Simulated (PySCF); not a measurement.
# The cost of calculations on C4H4F4O2

C4H4F4O2 (SMILES FC(F)(F)OC1(F)CCO1) has 14 atoms, and is taken here as neutral and with spin multiplicity 1. An NMR calculation at the B3LYP/pcSseg-1 level (190 basis functions) finished in 31 s in PySCF, on 1 thread of an Arm Neoverse V1. Every run below took under a minute.

Neighbour distances: C–F 1.33 to 1.36 Å, C–O 1.34 to 1.44 Å, C–C 1.52 to 1.54 Å, C–H 1.08 to 1.09 Å. NMR calculations, computed with PySCF 2.14.0 (with in-house routines). Settings: density fitting.

| Method | Basis | Mean C shielding (ppm) | Mean H shielding (ppm) | HOMO–LUMO gap (eV) | Wall time | Hardware | Notes |
| --- | --- | --- | --- | --- | --- | --- | --- |
| B3LYP | pcSseg-1 (190 functions) | 91.1 | 28.01 | 9.68 | 31 s | 1 thread, Arm Neoverse V1 | also field gradients |
| PBE0 | pcSseg-0 (98 functions) | 97.6 | 28.70 | 11.21 | 9.6 s | 1 thread, Arm Neoverse V2 | continuum solvent, tetrahydrofuran |

No cost ratio is given, since the runs differ in hardware and settings.

Times are wall-clock times, each measured once on a host shared with other jobs, which makes it rough. Results belong to these settings; their convergence is not shown here.
